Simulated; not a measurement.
# Hf31CoO64 at 2 levels of theory: results, times and hardware

The system is a supercell of composition Hf31CoO64 with a charge of +1 per cell. A run at the HSE06 level (96 atoms, 1×1×1 shifted k mesh) needed 68 s, on one NVIDIA GB200 GPU and 8 threads of an Arm Neoverse V2.

Cell: 96 atoms, edges of 10.192, 10.353 and 10.541 Å, angles of 90°, 99.6° and 90°, 11.42 Å³ per atom. Single point with forces, populations and analysis of states, computed with an electronic-structure code. Settings: plane waves to 420 eV with PAW; a 1×1×1 shifted k mesh; no spin polarisation; symmetry off. HSE06 took 68 s on one NVIDIA GB200 GPU and 8 threads of an Arm Neoverse V2. Result: gap 0.42 eV, largest force 1.042 eV/Å.

The forces show that the atoms are well away from equilibrium.

Starting cell: 96 atoms, edges of 10.192, 10.353 and 10.541 Å, angles of 90°, 99.6° and 90°, 11.42 Å³ per atom. Its atoms' positions may differ from those above. Relaxation of the atoms, computed with an electronic-structure code. Further output: populations. Settings: plane waves to 420 eV with PAW; a 1×1×1 shifted k mesh; spin-polarised; symmetry off. PBEsol took 23 s on one NVIDIA GB200 GPU and 8 threads of an Arm Neoverse V2. Result: gap 0.31 eV, net moment 2.00 μB.

The HSE06 run was launched with `dft run in.yaml --threads 8 --pin off --max-ram 118750MiB --runs-dir r --events-out ev --progress --plain --backend cuda --devices 0, --max-vram 170GiB`.

Each time is the wall time of a single run on a host shared with other jobs, which makes it rough. Other jobs may have used the GPU too. The times of the program are those of a development build of December 2026. With spin, its times can include a search for a lower state. Gaps lie between the cell's highest filled and lowest empty level on the k mesh. The results hold for the settings shown, and need not be converged.
